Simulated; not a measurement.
# Timings for ZnSi2NH6F: r²SCAN and PBE0

ZnSi2NH6F (SMILES [F][Zn][N]([SiH3])[SiH3]) has 11 atoms, and is taken here as neutral and with spin multiplicity 3, which need not be its ground state. A run at the PBE0/def2-SVPD level (173 basis functions) finished in 21 s, on 2 threads of an AMD EPYC 7R43 (Zen 3). Every run below took under a minute.

Neighbour distances: Zn–F 1.73 Å, Zn–N 1.82 Å, Si–N 1.74 Å, Si–H 1.50 Å. Single point, run with an electronic-structure code. Settings: def2-SVPD (173 functions); unrestricted. PBE0 took 21 s on 2 threads of an AMD EPYC 7R43 (Zen 3). Result: energy −2515.30125 hartree.

Another geometry was used too. Neighbour distances: Zn–F 1.70 Å, Zn–N 1.84 Å, Si–N 1.74 Å, Si–H 1.46 to 1.47 Å. Single point, computed with an electronic-structure code. Settings: def2-SVP (125 functions); unrestricted; no search from other starts. r²SCAN-D4 took 9.9 s on 2 threads of an AMD EPYC 7R43 (Zen 3). Result: energy −2515.79303 hartree.

The PBE0/def2-SVPD run was launched with `dft run input.yaml --threads 2 --pin off --max-ram 5220MiB --events-out events.jsonl --progress --plain --runs-dir runs`.

Times are wall-clock times, each measured once on a host shared with other jobs, which makes it rough. The program was a development build of December 2026, and later builds may differ in speed. Unless noted, its times include a search for a lower state from other starts. Results belong to these settings; their convergence is not shown here.
